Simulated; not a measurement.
# How long does r²SCAN take for CH6Si3?

CH6Si3 (SMILES C[SiH]=[Si]=[SiH2]) has 10 atoms, and is taken here as neutral and with spin multiplicity 1. A run at the r²SCAN-D4/def2-SVP level (98 basis functions) finished in 5.4 s, on 2 threads of an Intel Xeon at 2.5 GHz (Skylake/Cascade Lake). Every run below took under ten seconds.

Neighbour distances: Si–Si 2.21 to 2.22 Å, Si–C 1.91 Å, Si–H 1.48 to 1.49 Å, C–H 1.09 Å. Single points, computed with an electronic-structure code. Each one ran with 2 threads of an Intel Xeon at 2.5 GHz (Skylake/Cascade Lake).

| Method | Basis | Energy (hartree) | Wall time | Notes |
| --- | --- | --- | --- | --- |
| r²SCAN-D4 | def2-SVP (98 functions) | −909.68326 | 5.4 s | no search from other starts |
| HF | STO-3G (38 functions) | −897.51079 | 1.1 s |  |

No cost ratio is given, since the runs differ in settings.

The r²SCAN-D4/def2-SVP run was launched with `dft run input.yaml --threads 2 --pin off --max-ram 4350MiB --events-out events.jsonl --progress --plain --runs-dir runs`.

Each time is the wall time of a single run on a shared host, where other jobs can slow it. The times of the program are those of a development build of December 2026. Unless noted, its times include a search for a lower state from other starts. The results hold for the settings shown, and need not be converged.
